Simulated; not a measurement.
# The cost of calculations on Hg2SeS

The system is a crystal of composition Hg2SeS. A run at the HSE06 level (8 atoms, 4×2×4 k mesh) needed 4.2 min, on 4 threads of an Arm Neoverse V2. Every run below took under five minutes.

Cell: 8 atoms, space group Pmn2_1, edges of 4.278, 8.568 and 6.054 Å, angles of 90°, 27.74 Å³ per atom. Single points with forces, stress and bands on a path, run with an electronic-structure code. Settings: no spin polarisation. Each run used 4 threads of an Arm Neoverse V2.
- PBE (plane waves to 420 eV with PAW; 6×4×4 mesh): 32 s; no gap, pressure 1.7 GPa, largest force 0.004 eV/Å
- r²SCAN (plane waves to 500 eV with PAW; 6×4×4 mesh): 29 s; no gap, pressure 0.0 GPa, largest force 0.003 eV/Å
- HSE06 (plane waves to 420 eV with PAW; 4×2×4 mesh): 4.2 min; no gap, pressure −0.1 GPa, largest force 0.018 eV/Å

No ratio to PBE is drawn for r²SCAN or HSE06, since the runs differ in settings.

Starting cell: 8 atoms, space group Pmn2_1, edges of 4.326, 8.665 and 6.123 Å, angles of 90°, 28.69 Å³ per atom. Relaxation of cell and atoms, computed with an electronic-structure code. Settings: plane waves to 500 eV with PAW; a 6×4×4 k mesh; no spin polarisation. r²SCAN took 1.9 min on 4 threads of an Arm Neoverse V2. Result: relaxed volume 27.74 Å³/atom, gap 0.04 eV.

The HSE06 run was launched with `dft run input.yaml --threads 4 --pin off --max-ram 5529MiB --backend cpu --events-out ev --progress --plain --runs-dir out`.

Each time is the wall time of a single run on a host shared with other jobs, which makes it rough. The times of the program are those of a development build of December 2026. Gaps are read on the k mesh, which can miss the band edges. The results hold for the settings shown, and need not be converged.
